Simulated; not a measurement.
# How long does B97 take for CH5GaOSi?

CH5GaOSi has 9 atoms, and is taken here with a charge of +1 and with spin multiplicity 2. A run at the B97/aug-pcseg-2 level (316 basis functions) took 44 s, on 4 threads of an Arm Neoverse V1. Every run below took under a minute.

Neighbour distances include: Ga–Si 2.35 Å, Ga–C 2.03 Å, Si–C 1.89 Å, C–O 1.40 Å. Single points with forces, computed with an electronic-structure code. Hardware for each run: 4 threads of an Arm Neoverse V1.

| Method | Basis | Energy (hartree) | Wall time | Notes |
| --- | --- | --- | --- | --- |
| B97 | aug-pcseg-2 (316 functions) | −2330.24794 | 44 s | restricted open-shell |
| LC-ωPBE | cc-pVTZ (207 functions) | −2329.97694 | 30 s | unrestricted |

No ratio is drawn from the two times, since the runs differ in settings.

The B97/aug-pcseg-2 run was launched with `dft run in.yaml --threads 4 --pin off --events-out ev --progress --plain --max-ram 10444MiB`.

Each time is the wall time of a single run on a shared host, where other jobs can slow it. The program was a development build of December 2026, and later builds may differ in speed. Unless noted, its times include a search for a lower state from other starts. The results hold for the settings shown, and need not be converged.
